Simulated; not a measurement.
# How long does r²SCAN take for SnN3H4?

SnN3H4 (SMILES [NH]=[Sn][NH]N) has 8 atoms, and is taken here as neutral and with spin multiplicity 2. A run at the r²SCAN-D4/def2-SVP level (88 basis functions) took 8.1 s, on 2 threads of an Intel Xeon at 2.5 GHz (Skylake/Cascade Lake). Every run below took under a minute.

Neighbour distances: Sn–N 1.87 to 2.37 Å, N–N 1.36 Å, N–H 1.01 to 1.02 Å. Single points, computed with an electronic-structure code. Settings: unrestricted. Hardware for each run: 2 threads of an Intel Xeon at 2.5 GHz (Skylake/Cascade Lake).
- r²SCAN-D4 (def2-SVP, 88 functions; no search from other starts; core potential): 8.1 s; energy −380.71756 hartree
- HF (STO-3G, 46 functions): 22 s; energy −6126.70733 hartree

No cost ratio is given, since the runs differ in settings. ⟨S²⟩ of the unrestricted determinant reaches 1.06, against 0.75 for a pure spin state.

The r²SCAN-D4/def2-SVP run was launched with `dft run input.yaml --threads 2 --pin off --max-ram 4350MiB --events-out events.jsonl --progress --plain --runs-dir runs`.

Times are wall-clock times, each measured once on a shared host, where other jobs can slow it. The times of the program are those of a development build of December 2026. Unless noted, its times include a search for a lower state from other starts. The results hold for the settings shown, and need not be converged.
